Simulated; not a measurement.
InBH2F at 6 levels of theory: results, times and hardware

InBH2F (SMILES F[B][InH2]) has 5 atoms, and is taken here as neutral and with spin multiplicity 2. A run at the CCSD(T)/def2-TZVPP level (140 basis functions) took 99 s, on 2 threads of an Arm Neoverse V2. Every run below took under five minutes.

Neighbour distances: In–B 2.19 Å, B–F 1.28 Å, In–H 1.71 Å. Single points, run with an electronic-structure code. Settings: def2-TZVPP (140 functions); unrestricted; core potential. Each run used 2 threads of an Arm Neoverse V2.

Method     Energy (hartree)  Correlation energy (hartree)  Wall time  Notes
PBE-D4     −315.89638        –                             3.1 s
r²SCAN-D4  −316.04567        –                             7.5 s
B3LYP-D4   −316.11098        –                             3.8 s
PBE0-D4    −315.89977        –                             3.7 s
ωB97M-V    −315.93622        –                             13 s
CCSD(T)    −315.16173        −0.65057                      99 s       6 frozen orbitals

No ratio to PBE-D4 is drawn for the higher levels, because of different settings or searches for a lower state.

The CCSD(T) run was launched with:
    dft run in.yaml --threads 2 --pin off --events-out ev --progress --plain --max-ram 4352MiB

Each time is the wall time of a single run on a host shared with other jobs, which makes it rough. The times of the program are those of a development build of December 2026. Unless noted, its times include a search for a lower state from other starts. Results belong to these settings; their convergence is not shown here.
